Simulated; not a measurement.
What HF and r²SCAN cost for GaAlNH4Cl

GaAlNH4Cl (SMILES [NH2][AlH2-][Ga+][Cl]) has 8 atoms, and is taken here as neutral and with spin multiplicity 1. A run at the r²SCAN-D4/def2-SVP level (102 basis functions) finished in 0.96 s, on 2 threads of an Intel Xeon 6975P-C (Granite Rapids). Every run below took under ten seconds.

Neighbour distances include: Ga–Cl 2.15 Å, Ga–Al 2.67 Å, Al–N 1.79 Å, Al–H 1.55 to 1.56 Å. Single points, run with an electronic-structure code. Each one ran with 2 threads of an Intel Xeon 6975P-C (Granite Rapids).

Method     Basis                     Energy (hartree)  HOMO–LUMO gap (eV)  Wall time  Notes
r²SCAN-D4  def2-SVP (102 functions)  −2684.11775       3.38                0.96 s     no search from other starts
HF         STO-3G (45 functions)     −2650.58069       –                   0.36 s

No cost ratio is given, since the runs differ in settings.

The r²SCAN-D4/def2-SVP run was launched with:
    dft run input.yaml --threads 2 --pin off --max-ram 4350MiB --events-out events.jsonl --progress --plain --runs-dir runs

Times are wall-clock times, each measured once on a shared host, where other jobs can slow it. The times of the program are those of a development build of December 2026. Unless noted, its times include a search for a lower state from other starts. Results belong to these settings; their convergence is not shown here.
